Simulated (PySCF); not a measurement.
# C2H4O3S at 3 levels of theory: results, times and hardware

C2H4O3S (SMILES [O]SOCC[O-]) has 10 atoms, and is taken here with a charge of −1 and with spin multiplicity 2. A run at the B3LYP-D3(BJ)/ma-def2-TZVP level (240 basis functions) took 20 s in PySCF, on 1 thread of an AMD EPYC 7B13 (Zen 3).

Neighbour distances: S–O 1.51 to 1.68 Å, C–O 1.34 to 1.42 Å, C–C 1.53 Å, C–H 1.11 to 1.13 Å. Single points, computed with PySCF 2.14.0 (with in-house routines). Settings: ma-def2-TZVP (240 functions); unrestricted; density fitting. Hardware for each run: 1 thread of an AMD EPYC 7B13 (Zen 3).

| Method | Energy (hartree) | Wall time |
| --- | --- | --- |
| BLYP-D3(BJ) | −702.56684 | 35 s |
| B3LYP-D3(BJ) | −702.63470 | 20 s |
| PBE0-D3(BJ) | −702.13353 | 20 s |

On like hardware and at like settings, PBE0-D3(BJ) took about 0.56 times as long as BLYP-D3(BJ). A ratio under one can come from fewer iterations or a quieter host. The highest filled level lies above zero in at least one run, where the extra charge is then held only by the finite basis.

Each time is the wall time of a single run on a shared host, where other jobs can slow it. Results belong to these settings; their convergence is not shown here.
